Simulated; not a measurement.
# Timings for SnC: PBE, HSE06 and more

The system is a crystal of composition SnC. A run at the HSE06 level (4 atoms, 6×6×6 k mesh) took 5.1 min, on 2 threads of an Arm Neoverse V1. Every run below took under ten minutes.

Cell: 4 atoms, space group R-3m, edges of 6.430 Å, angles of 32.1°, 16.64 Å³ per atom. Single points with forces and stress, run with an electronic-structure code. Settings: no spin polarisation.
- PBE (plane waves to 420 eV with PAW; 6×6×6 mesh): 1.6 s on 4 threads of an Arm Neoverse N1; no gap, pressure 2.3 GPa, largest force 0.242 eV/Å
- r²SCAN (plane waves to 500 eV with PAW; 8×8×8 mesh; also bands on a path): 11 s on 2 threads of an Arm Neoverse V1; no gap, pressure 0.0 GPa, largest force 0.002 eV/Å
- HSE06 (plane waves to 420 eV with PAW; 6×6×6 mesh; also bands on a path): 5.1 min on 2 threads of an Arm Neoverse V1; gap 0.03 eV, pressure −1.9 GPa, largest force 0.265 eV/Å

No ratio to PBE is drawn for r²SCAN or HSE06, since the runs differ in hardware and settings.

Starting cell: 4 atoms, space group R-3m, edges of 8.578 Å, angles of 19.4°, 15.15 Å³ per atom. Relaxation of cell and atoms, computed with an electronic-structure code. Settings: plane waves to 500 eV with PAW; a 10×10×10 k mesh; no spin polarisation. r²SCAN took 95 s on 2 threads of an Arm Neoverse V1. Result: relaxed volume 15.25 Å³/atom, no gap.

The HSE06 run was launched with `dft run input.yaml --threads 2 --pin off --max-ram 2211MiB --backend cpu --events-out ev --progress --plain --runs-dir out`.

Times are wall-clock times, each measured once on a host shared with other jobs, which makes it rough. The program was a development build of December 2026, and later builds may differ in speed. Gaps are read on the k mesh, which can miss the band edges. Results belong to these settings; their convergence is not shown here.
